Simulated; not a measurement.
C10H14F2MnO4 at 8 levels of theory: results, times and hardware

C10H14F2MnO4 has 31 atoms, and is taken here as neutral and with spin multiplicity 4, which need not be its ground state. A run at the RPA@PBE/def2-SVP level (325 basis functions) needed 11 s, on one NVIDIA H100 GPU and 2 threads of an AMD EPYC 7R13 (Zen 3), building on an earlier run. Every run below took under five minutes.

Neighbour distances include: Mn–F 1.76 Å, Mn–O 1.93 to 1.95 Å, C–O 1.28 Å, C–C 1.41 to 1.51 Å. Single points, run with an electronic-structure code. Settings: unrestricted. Each one ran with one NVIDIA H100 GPU and 2 threads of an AMD EPYC 7R13 (Zen 3).

Method     Basis                      Energy (hartree)  Correlation energy (hartree)  Wall time  Notes
PBE-D4     def2-SVP (325 functions)   −2039.25656       –                             9.0 s      no search from other starts; started from an earlier run
r²SCAN-D4  def2-TZVP (625 functions)  −2041.18773       –                             12 s       no search from other starts; density fitting; started from an earlier run
HF         6-31G (199 functions)      −2034.57952       –                             2.8 s      no search from other starts
B3LYP-D4   6-31G (199 functions)      −2041.00085       –                             11 s       no search from other starts
PBE0-D4    def2-SVP (325 functions)   −2039.25275       –                             13 s       no search from other starts; started from an earlier run
B2GP-PLYP  def2-SVP (325 functions)   −2039.00055       –                             79 s       21 frozen orbitals; also forces
MP2        def2-SVP (325 functions)   −2036.95907       −2.80999                      9.5 s      21 frozen orbitals; no search from other starts; started from an earlier run
RPA@PBE    def2-SVP (325 functions)   −2038.30572       −4.44995                      11 s       21 frozen orbitals; no search from other starts; started from an earlier run

No ratio to PBE-D4/def2-SVP is drawn for the higher levels, because of different settings or a start from an earlier run. ⟨S²⟩ of the unrestricted determinant reaches 3.98, against 3.75 for a pure spin state.

The RPA@PBE/def2-SVP run was launched with:
    dft run in.yaml --threads 2 --pin off --events-out ev --progress --plain --max-ram 32768MiB --backend cuda --devices 0, --max-vram 18GiB

Each time is the wall time of a single run on a shared host, where other jobs can slow it. Other jobs may have used the GPU too. The program was a development build of December 2026, and later builds may differ in speed. Unless noted, its times include a search for a lower state from other starts. Results belong to these settings; their convergence is not shown here.
